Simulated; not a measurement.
# The cost of calculations on C28H30Si2

C28H30Si2 (SMILES C[Si](C)(C)C#Cc1ccc(-c2ccc(-c3ccc(C#C[Si](C)(C)C)cc3)cc2)cc1) has 60 atoms, and is taken here as neutral and with spin multiplicity 1. A run at the RPA@PBE/def2-SVP level (578 basis functions) finished in 49 s, on one NVIDIA H100 GPU and 2 threads of an AMD EPYC 7R13 (Zen 3), building on an earlier run. Every run below took under a minute.

Neighbour distances: Si–C 1.85 to 1.89 Å, C–C 1.24 to 1.48 Å, C–H 1.10 to 1.11 Å. Single points, run with an electronic-structure code. Each run used one NVIDIA H100 GPU and 2 threads of an AMD EPYC 7R13 (Zen 3).

| Method | Basis | Energy (hartree) | Correlation energy (hartree) | HOMO–LUMO gap (eV) | Wall time | Notes |
| --- | --- | --- | --- | --- | --- | --- |
| PBE-D4 | def2-TZVP (1122 functions) | −1662.77885 | – | 2.66 | 20 s | no search from other starts; density fitting; started from an earlier run; also forces |
| B97M-V | def2-TZVP (1122 functions) | −1664.37318 | – | 2.91 | 34 s | no search from other starts; density fitting; started from an earlier run |
| r²SCAN-D4 | def2-TZVP (1122 functions) | −1663.77685 | – | 2.87 | 18 s | no search from other starts; density fitting; started from an earlier run |
| HF | 6-31G (338 functions) | −1655.15776 | – | 9.08 | 20 s | no search from other starts |
| HSE06 | def2-mTZVP (666 functions) | −1662.69671 | – | – | 31 s | no search from other starts; density fitting; also forces |
| PBE0-D4 | def2-TZVP (1122 functions) | −1662.93930 | – | 4.15 | 9.5 s | no search from other starts; density fitting; started from an earlier run |
| r²SCANh-D4 | def2-TZVP (1122 functions) | −1663.72274 | – | 3.43 | 22 s | no search from other starts; density fitting; started from an earlier run |
| B2PLYP | def2-SVP (578 functions) | −1661.60901 | – | – | 45 s | 38 frozen orbitals; density fitting; also forces |
| MP2 | def2-SVP (578 functions) | −1658.57450 | −3.89130 | – | 41 s | 38 frozen orbitals; no search from other starts; started from an earlier run |
| RPA@PBE | def2-SVP (578 functions) | −1660.63536 | −6.16483 | – | 49 s | 38 frozen orbitals; no search from other starts; started from an earlier run |

No ratio to PBE-D4/def2-TZVP is drawn for the higher levels, since the runs differ in settings.

The RPA@PBE/def2-SVP run was launched with `dft run in.yaml --threads 2 --pin off --events-out ev --progress --plain --max-ram 32768MiB --backend cuda --devices 0, --max-vram 18GiB`.

Times are wall-clock times, each measured once on a host shared with other jobs, which makes it rough. Other jobs may have used the GPU too. The times of the program are those of a development build of December 2026. Unless noted, its times include a search for a lower state from other starts. The results hold for the settings shown, and need not be converged.
